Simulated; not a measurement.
# GaAlSiH4O at 2 levels of theory: results, times and hardware

GaAlSiH4O has 8 atoms, and is taken here as neutral and with spin multiplicity 1. A run at the r²SCAN-D4/def2-SVP level (102 basis functions) finished in 1.0 s, on 2 threads of an Intel Xeon 6975P-C (Granite Rapids).

Neighbour distances include: Ga–O 1.81 Å, Al–Si 2.38 Å, Al–O 1.69 Å, Si–H 1.53 Å. No bond of normal length joins GaAlSiH2O, H and H, which come within 0.80 Å. Single points, run with an electronic-structure code. Each run used 2 threads of an Intel Xeon 6975P-C (Granite Rapids).

| Method | Basis | Energy (hartree) | HOMO–LUMO gap (eV) | Wall time | Notes |
| --- | --- | --- | --- | --- | --- |
| r²SCAN-D4 | def2-SVP (102 functions) | −2533.79959 | 1.26 | 1.0 s | no search from other starts |
| HF | STO-3G (45 functions) | −2501.54281 | – | 0.71 s |  |

No cost ratio is given, since the runs differ in settings.

The r²SCAN-D4/def2-SVP run was launched with `dft run input.yaml --threads 2 --pin off --max-ram 4350MiB --events-out events.jsonl --progress --plain --runs-dir runs`.

Times are wall-clock times, each measured once on a shared host, where other jobs can slow it. The program was a development build of December 2026, and later builds may differ in speed. Unless noted, its times include a search for a lower state from other starts. The results hold for the settings shown, and need not be converged.
